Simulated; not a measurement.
# How long does r²SCAN take for MgSi2H4ClF?

MgSi2H4ClF has 9 atoms, and is taken here as neutral and with spin multiplicity 1. A run at the r²SCAN-D4/def2-SVP level (106 basis functions) took 2.0 s, on 2 threads of an Intel Xeon at 2.7 GHz. Every run below took under ten seconds.

Neighbour distances include: Si–Cl 2.12 Å, Mg–Cl 2.48 Å, Si–Si 2.32 Å, Mg–Si 2.70 Å. Single points, computed with an electronic-structure code. Each run used 2 threads of an Intel Xeon at 2.7 GHz.
- r²SCAN-D4 (def2-SVP, 106 functions; no search from other starts): 2.0 s; energy −1340.93749 hartree
- HF (STO-3G, 45 functions): 0.35 s; energy −1323.31883 hartree

No cost ratio is given, since the runs differ in settings.

The r²SCAN-D4/def2-SVP run was launched with `dft run input.yaml --threads 2 --pin off --max-ram 4350MiB --events-out events.jsonl --progress --plain --runs-dir runs`.

Times are wall-clock times, each measured once on a host shared with other jobs, which makes it rough. The program was a development build of December 2026, and later builds may differ in speed. Unless noted, its times include a search for a lower state from other starts. The results hold for the settings shown, and need not be converged.
